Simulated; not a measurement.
# Timings for Ga2N2H6Cl2: B3LYP and PBE0

Ga2N2H6Cl2 has 12 atoms, and is taken here with a charge of −1 and with spin multiplicity 2. A run at the PBE0/def2-SVPD level (218 basis functions) needed 27 s, on 2 threads of an Arm Neoverse V1.

Neighbour distances include: Ga–Ga 2.92 Å, Ga–Cl 2.18 Å, Ga–N 2.00 Å, Ga–H 1.56 Å. Single point, run with an electronic-structure code. Settings: def2-SVPD (218 functions); unrestricted; no search from other starts. PBE0 took 27 s on 2 threads of an Arm Neoverse V1. Result: energy −4881.65738 hartree.

Another geometry was used too. Neighbour distances include: Ga–Ga 2.91 Å, Ga–Cl 2.17 Å, Ga–N 2.00 Å, Ga–H 1.56 Å. Single point with forces, run with an electronic-structure code. Settings: STO-3G (70 functions); unrestricted. B3LYP-D4 took 14 s on 4 threads of an Arm Neoverse V2. Result: energy −4826.53280 hartree.

The PBE0/def2-SVPD run was launched with `dft run input.yaml --threads 2 --pin off --max-ram 6090MiB --events-out events.jsonl --progress --plain --runs-dir runs`.

Times are wall-clock times, each measured once on a host shared with other jobs, which makes it rough. The times of the program are those of a development build of December 2026. Unless noted, its times include a search for a lower state from other starts. The results hold for the settings shown, and need not be converged.
